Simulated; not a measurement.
# Rb4CdCl6: results and run times by method

The system is a periodic cell of composition Rb4CdCl6. A run at the HSE06 level (22 atoms, 2×2×2 k mesh) took 4.3 min, on 6 threads of an Intel Xeon Platinum 8559C (Emerald Rapids). Every run below took under five minutes.

Cell: 22 atoms, space group R-3c, edges of 8.894 Å, angles of 89.2°, 31.97 Å³ per atom. Single points with forces, stress, DOS, Bader charges, populations and fields on a grid, run with an electronic-structure code. Settings: no spin polarisation. Each run used 6 threads of an Intel Xeon Platinum 8559C (Emerald Rapids).
- r²SCAN (plane waves to 500 eV with PAW (an earlier set); 4×4×4 mesh; also bands on a path): 93 s; gap 4.68 eV, pressure 0.0 GPa, largest force 0.004 eV/Å
- HSE06 (plane waves to 420 eV with PAW (an earlier set); 2×2×2 mesh; also bands on a path): 4.3 min; gap 5.38 eV, pressure 0.4 GPa, largest force 0.028 eV/Å
- PBE0 (plane waves to 420 eV with PAW (an earlier set); 2×2×2 mesh): 1.9 min; gap 6.12 eV, pressure 0.3 GPa, largest force 0.035 eV/Å

No ratio to r²SCAN is drawn for HSE06 or PBE0, since the runs differ in settings.

Starting cell: 22 atoms, space group R-3c, edges of 8.861 Å, angles of 89.2°, 31.61 Å³ per atom. Relaxation of cell and atoms, computed with an electronic-structure code. Settings: plane waves to 500 eV with PAW (an earlier set); a 4×4×4 k mesh; no spin polarisation. r²SCAN took 87 s on 6 threads of an Intel Xeon Platinum 8559C (Emerald Rapids). Result: relaxed volume 31.97 Å³/atom, gap 4.68 eV.

The HSE06 run was launched with `dft run input.yaml --threads 6 --pin off --max-ram 14336MiB --backend cpu --events-out ev --progress --plain --runs-dir out`.

Times are wall-clock times, each measured once on a shared host, where other jobs can slow it. The times of the program are those of a development build of December 2026. Gaps are read on the k mesh, which can miss the band edges. The results hold for the settings shown, and need not be converged.
